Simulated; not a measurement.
# How long does CCSD(T) take for Si2HClF2?

Si2HClF2 (SMILES F[Si](F)=[SiH]Cl) has 6 atoms, and is taken here as neutral and with spin multiplicity 1. A run at the CCSD(T)/def2-SVP level (87 basis functions) needed 21 s, on 1 thread of an AMD EPYC (Zen 3). Every run below took under a minute.

Neighbour distances: Si–Cl 2.09 Å, Si–Si 2.31 Å, Si–F 1.61 Å, Si–H 1.51 Å. Single points, run with an electronic-structure code. Each run used 1 thread of an AMD EPYC (Zen 3).

| Method | Basis | Energy (hartree) | Correlation energy (hartree) | Wall time | Notes |
| --- | --- | --- | --- | --- | --- |
| MP2 | def2-TZVPP (202 functions) | −1237.96121 | −0.91089 | 25 s | 17 frozen orbitals |
| CCSD(T) | def2-SVP (87 functions) | −1237.15149 | −0.73690 | 21 s | 17 frozen orbitals |

No cost ratio is given, since the runs differ in settings.

Another geometry was used too. Neighbour distances: Si–Cl 2.02 Å, Si–Si 2.29 Å, Si–F 1.64 to 1.65 Å, Si–H 1.50 Å. Single point, computed with an electronic-structure code. Settings: def2-SVP (87 functions); no search from other starts. r²SCAN-D4 took 7.2 s on 1 thread of an AMD EPYC (Zen 3). Result: energy −1238.87020 hartree, HOMO–LUMO gap 0.46 eV.

The CCSD(T)/def2-SVP run was launched with `dft run input.yaml --threads 1 --pin off --max-ram 2610MiB --events-out events.jsonl --progress --plain --runs-dir runs`.

Times are wall-clock times, each measured once on a shared host, where other jobs can slow it. The times of the program are those of a development build of December 2026. Unless noted, its times include a search for a lower state from other starts. The results hold for the settings shown, and need not be converged.
